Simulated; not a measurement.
# C3H7N3Si at 4 levels of theory: results, times and hardware

C3H7N3Si (SMILES Nc1cnn([SiH3])c1) has 14 atoms, and is taken here as neutral and with spin multiplicity 1. A run at the CCSD(T)/def2-SVP level (137 basis functions) needed 13 s, on 2 threads of an Intel Xeon 6975P-C (Granite Rapids).

Neighbour distances include: Si–N 1.78 Å, N–N 1.35 Å, C–N 1.33 to 1.40 Å, C–C 1.39 to 1.43 Å. Single points, run with an electronic-structure code. Each one ran with 2 threads of an Intel Xeon 6975P-C (Granite Rapids).

| Method | Basis | Energy (hartree) | Correlation energy (hartree) | HOMO–LUMO gap (eV) | Dipole (D) | Wall time | Notes |
| --- | --- | --- | --- | --- | --- | --- | --- |
| PBE0 | def2-SVPD (200 functions) | −571.54092 | – | 6.04 | 2.52 | 4.8 s | also forces |
| MP2 | def2-TZVPP (326 functions) | −571.27347 | −1.21912 | – | – | 9.9 s | 11 frozen orbitals |
| CCSD(T) | def2-SVP (137 functions) | −570.70977 | −1.07806 | – | – | 13 s | 11 frozen orbitals |

No ratio to PBE0/def2-SVPD is drawn for MP2/def2-TZVPP or CCSD(T)/def2-SVP, since the runs differ in settings.

Another geometry was used too. Neighbour distances include: Si–N 1.75 Å, N–N 1.34 Å, C–N 1.31 to 1.39 Å, C–C 1.37 to 1.41 Å. Single point, computed with an electronic-structure code. Settings: def2-SVP (137 functions); no search from other starts. r²SCAN-D4 took 1.7 s on 2 threads of an Intel Xeon 6975P-C (Granite Rapids). Result: energy −571.77860 hartree, HOMO–LUMO gap 4.45 eV.

The CCSD(T)/def2-SVP run was launched with `dft run input.yaml --threads 2 --pin off --max-ram 5220MiB --events-out events.jsonl --progress --plain --runs-dir runs`.

Each time is the wall time of a single run on a shared host, where other jobs can slow it. The times of the program are those of a development build of December 2026. Unless noted, its times include a search for a lower state from other starts. The results hold for the settings shown, and need not be converged.
